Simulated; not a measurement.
# The cost of calculations on CH5MgSi

CH5MgSi has 8 atoms, and is taken here with a charge of −1 and with spin multiplicity 1. A run at the CCSD(T)/def2-TZVPPD level (205 basis functions) needed 66 s, on 2 threads of an Arm Neoverse V2. Every run below took under five minutes.

Neighbour distances: Mg–Si 2.56 Å, Mg–C 2.16 Å, Si–H 1.55 Å, C–H 1.10 Å. Single points, run with an electronic-structure code. Settings: def2-TZVPPD (205 functions). Each run used 2 threads of an Arm Neoverse V2.
- PBE-D4: 1.9 s; energy −530.37199 hartree
- r²SCAN-D4: 4.1 s; energy −530.61735 hartree
- B3LYP-D4: 2.7 s; energy −530.75978 hartree
- PBE0-D4: 2.6 s; energy −530.42229 hartree, HOMO–LUMO gap 3.17 eV
- ωB97M-V: 9.5 s; energy −530.62793 hartree
- CCSD(T) (7 frozen orbitals): 66 s; energy −529.89974 hartree, correlation energy −0.60272 hartree

On like hardware and at like settings, r²SCAN-D4 took about 2.2 times as long as PBE-D4, ωB97M-V about 5.0 times and CCSD(T) about 34 times.

The CCSD(T) run was launched with `dft run in.yaml --threads 2 --pin off --events-out ev --progress --plain --max-ram 4352MiB`.

Each time is the wall time of a single run on a host shared with other jobs, which makes it rough. The times of the program are those of a development build of December 2026. Unless noted, its times include a search for a lower state from other starts. Results belong to these settings; their convergence is not shown here.
